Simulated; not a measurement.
# How long does PBE0 take for SnN2H6S?

SnN2H6S (SMILES [NH2][SnH]([NH2])[SH]) has 10 atoms, and is taken here as neutral and with spin multiplicity 1. A geometry optimisation at the PBE0/def2-SVP level (102 basis functions) finished in 82 s, on 2 threads of an Intel Xeon Platinum 8488C (Sapphire Rapids). Every run below took under five minutes.

Neighbour distances at the start include: Sn–S 2.45 Å, Sn–N 2.00 to 2.05 Å, Sn–H 1.77 Å, S–H 1.40 Å. Geometry optimisation, run with an electronic-structure code. Settings: def2-SVP (102 functions); core potential. PBE0 took 82 s on 2 threads of an Intel Xeon Platinum 8488C (Sapphire Rapids). Result: energy −725.14992 hartree, dipole 1.73 D.

Neighbour distances at the start include: Sn–S 2.46 Å, Sn–N 2.06 Å, Sn–H 1.74 Å, S–H 1.36 Å. Geometry optimisation, run with an electronic-structure code. Settings: def2-SVP (102 functions); core potential. HF took 32 s on 1 thread of an Arm Neoverse V1. Result: energy −723.08047 hartree, dipole 1.86 D.

The PBE0 run was launched with `dft run input.yaml --threads 2 --pin off --max-ram 3072MiB --backend cpu --events-out ev --progress --plain --runs-dir out`.

Each time is the wall time of a single run on a host shared with other jobs, which makes it rough. The times of the program are those of a development build of December 2026. Unless noted, its times include a search for a lower state from other starts. The results hold for the settings shown, and need not be converged.
